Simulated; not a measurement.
# What ωB97 and PBE0 cost for GeBr3F

GeBr3F has 5 atoms, and is taken here with a charge of −1 and with spin multiplicity 2. A run at the PBE0/def2-SVPD level (184 basis functions) took 12 s, on 2 threads of an Arm Neoverse V1. Every run below took under a minute.

Neighbour distances: Ge–Br 2.27 Å, Ge–F 1.72 Å. Single point with forces, computed with an electronic-structure code. Settings: cc-pVDZ (122 functions); unrestricted. ωB97 took 12 s on 4 threads of an Arm Neoverse V2. Result: energy −9899.92168 hartree.

Neighbour distances: Ge–Br 2.27 Å, Ge–F 1.72 Å. Single point, computed with an electronic-structure code. Settings: def2-SVPD (184 functions); unrestricted; no search from other starts. PBE0 took 12 s on 2 threads of an Arm Neoverse V1. Result: energy −9897.02077 hartree.

The PBE0/def2-SVPD run was launched with `dft run input.yaml --threads 2 --pin off --max-ram 6090MiB --events-out events.jsonl --progress --plain --runs-dir runs`.

Times are wall-clock times, each measured once on a shared host, where other jobs can slow it. The program was a development build of December 2026, and later builds may differ in speed. Unless noted, its times include a search for a lower state from other starts. Results belong to these settings; their convergence is not shown here.
